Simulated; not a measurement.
How long does HSE06 take for CdGa31P32?

The system is a supercell of composition CdGa31P32 with a charge of −1 per cell. A relaxation of the atoms at the HSE06 level (64 atoms, 1×1×1 shifted k mesh) finished in 51 s, on one NVIDIA H100 GPU and 4 threads of an AMD EPYC 7R13 (Zen 3). Every run below took under a minute.

Starting cell: 64 atoms, edges of 10.877 Å, angles of 90°, 20.11 Å³ per atom. Relaxation of the atoms, computed with an electronic-structure code. Further output: populations, fields on a grid and analysis of states. Settings: plane waves to 420 eV with PAW; a 1×1×1 shifted k mesh; no spin polarisation; symmetry off. HSE06 took 51 s on one NVIDIA H100 GPU and 4 threads of an AMD EPYC 7R13 (Zen 3). Result: gap 2.70 eV.

Starting cell: 64 atoms, edges of 10.877 Å, angles of 90°, 20.11 Å³ per atom. Its atoms' positions may differ from those above. Relaxation of the atoms, run with an electronic-structure code. Further output: populations. Settings: plane waves to 420 eV with PAW; a 1×1×1 shifted k mesh; no spin polarisation; symmetry off. PBEsol took 5.5 s on one NVIDIA H100 GPU and 4 threads of an AMD EPYC 7R13 (Zen 3). Result: gap 1.80 eV.

The HSE06 run was launched with:
    dft run in.yaml --threads 4 --pin off --max-ram 42750MiB --runs-dir r --events-out ev --progress --plain --backend cuda --devices 0, --max-vram 37GiB

Each time is the wall time of a single run on a shared host, where other jobs can slow it. Other jobs may have used the GPU too. The program was a development build of December 2026, and later builds may differ in speed. Gaps lie between the cell's highest filled and lowest empty level on the k mesh. Results belong to these settings; their convergence is not shown here.
